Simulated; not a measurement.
# The cost of calculations on CCl2Ga

CCl2Ga has 4 atoms, and is taken here as neutral and with spin multiplicity 2. A run at the CCSD(T)/def2-SVP level (82 basis functions) took 37 s, on 1 thread of an Arm Neoverse V2. Every run below took under five minutes.

Neighbour distances: Ga–Cl 2.14 Å, Ga–C 1.98 Å. Single points, computed with an electronic-structure code. Settings: def2-SVP (82 functions); unrestricted. Hardware for each run: 1 thread of an Arm Neoverse V2.

| Method | Energy (hartree) | Correlation energy (hartree) | Wall time | Notes |
| --- | --- | --- | --- | --- |
| PBE | −2881.97378 | – | 24 s |  |
| SVWN5 | −2876.34219 | – | 13 s |  |
| r²SCAN | −2882.61520 | – | 44 s |  |
| HF | −2879.50618 | – | 18 s |  |
| B3LYP | −2882.77005 | – | 17 s |  |
| PBE0-D4 | −2882.09846 | – | 19 s |  |
| ωB97M-V | −2882.53952 | – | 92 s |  |
| B2PLYP | −2881.99117 | – | 45 s | 20 frozen orbitals |
| MP2 | −2880.02510 | −0.51893 | 29 s | 20 frozen orbitals |
| RPA@PBE | −2880.29768 | −0.85125 | 29 s | 20 frozen orbitals |
| CCSD(T) | −2880.07834 | −0.57216 | 37 s | 20 frozen orbitals |

No ratio to PBE is drawn for the higher levels, because of different settings or searches for a lower state. ⟨S²⟩ of the unrestricted determinant reaches 1.46, against 0.75 for a pure spin state. MP2 gives 91 % of the correlation energy of CCSD(T).

The CCSD(T) run was launched with `dft run in.yaml --threads 1 --pin off --max-ram 3480MiB --events-out events.jsonl --progress --plain --runs-dir runs`.

Times are wall-clock times, each measured once on a shared host, where other jobs can slow it. The program was a development build of December 2026, and later builds may differ in speed. Unless noted, its times include a search for a lower state from other starts. The results hold for the settings shown, and need not be converged.
